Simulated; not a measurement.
# Mo5Si3 at 2 levels of theory: results, times and hardware

The system is a crystal of composition Mo5Si3. A relaxation of cell and atoms at the r²SCAN level (16 atoms, 3×3×4 k mesh) took 96 s, on 1 thread of an Intel Xeon Platinum 8488C (Sapphire Rapids).

Starting cell: 16 atoms, space group P6_3/mcm, edges of 7.320, 7.320 and 5.068 Å, angles of 90°, 90° and 120°, 14.70 Å³ per atom. Relaxations of cell and atoms, run with an electronic-structure code. Settings: no spin polarisation.

| Method | Basis | k mesh | Relaxed volume (Å³/atom) | Gap (eV) | Wall time | Hardware |
| --- | --- | --- | --- | --- | --- | --- |
| PBE | PAW, 420 eV | 6×6×8 | 14.60 | none | 2.5 min | 1 thread, Intel Xeon 6975P-C (Granite Rapids) |
| r²SCAN | PAW, 500 eV | 3×3×4 | 14.41 | none | 96 s | 1 thread, Intel Xeon Platinum 8488C (Sapphire Rapids) |

No ratio is drawn from the two times, since the runs differ in hardware and settings.

The r²SCAN run was launched with `dft run input.yaml --threads 1 --pin off --max-ram 3072MiB --backend cpu --events-out ev --progress --plain --runs-dir out`.

Each time is the wall time of a single run on a shared host, where other jobs can slow it. The program was a development build of December 2026, and later builds may differ in speed. Results belong to these settings; their convergence is not shown here.
